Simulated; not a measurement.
How long does r²SCAN take for CH3AlInN?

CH3AlInN has 7 atoms, and is taken here as neutral and with spin multiplicity 1. A run at the r²SCAN-D4/def2-SVP level (87 basis functions) took 6.4 s, on 1 thread of an Intel Xeon at 2.5 GHz (Skylake/Cascade Lake). Every run below took under ten seconds.

Neighbour distances include: In–Al 3.12 Å, In–N 2.41 Å, Al–C 2.05 Å, C–N 1.17 Å. Single points, computed with an electronic-structure code. Each one ran with 1 thread of an Intel Xeon at 2.5 GHz (Skylake/Cascade Lake).

Method     Basis                    Energy (hartree)  HOMO–LUMO gap (eV)  Wall time  Notes
r²SCAN-D4  def2-SVP (87 functions)  −527.06638        4.56                6.4 s      no search from other starts; core potential
HF         STO-3G (49 functions)    −6014.73361       –                   4.2 s

No ratio is drawn from the two times, since the runs differ in settings. A busy host probably lengthened the run of HF/STO-3G.

The r²SCAN-D4/def2-SVP run was launched with:
    dft run input.yaml --threads 1 --pin off --max-ram 2610MiB --events-out events.jsonl --progress --plain --runs-dir runs

Times are wall-clock times, each measured once on a shared host, where other jobs can slow it. The times of the program are those of a development build of December 2026. Unless noted, its times include a search for a lower state from other starts. Results belong to these settings; their convergence is not shown here.
